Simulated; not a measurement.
# What PBE and PBE0 cost for C3H9Sb

C3H9Sb has 13 atoms, and is taken here as neutral and with spin multiplicity 3, which need not be its ground state. A run at the PBE0-D4/def2-TZVP level (197 basis functions) finished in 15 s, on 4 threads of an Intel Xeon at 2.5 GHz.

Neighbour distances: C–Sb 2.22 Å, C–C 1.52 Å, Sb–H 1.72 Å, C–H 1.10 to 1.11 Å. Single points, computed with an electronic-structure code. Settings: unrestricted; no search from other starts; core potential. Each run used 4 threads of an Intel Xeon at 2.5 GHz.
- PBE-D4 (def2-TZVP, 197 functions; started from an earlier run): 7.5 s; energy −359.68186 hartree
- r²SCAN-D4 (def2-TZVP, 197 functions; started from an earlier run): 14 s; energy −359.87143 hartree
- PBE0-D4 (def2-TZVP, 197 functions): 15 s; energy −359.71451 hartree
- ωB97M-V (def2-SVPD, 164 functions): 27 s; energy −359.58452 hartree

No ratio to PBE-D4/def2-TZVP is drawn for r²SCAN-D4/def2-TZVP, PBE0-D4/def2-TZVP or ωB97M-V/def2-SVPD, because of different settings or a start from an earlier run.

The PBE0-D4/def2-TZVP run was launched with `dft run in.yaml --threads 4 --pin off --events-out ev --progress --plain --max-ram 3916MiB`.

Times are wall-clock times, each measured once on a shared host, where other jobs can slow it. The program was a development build of December 2026, and later builds may differ in speed. The results hold for the settings shown, and need not be converged.
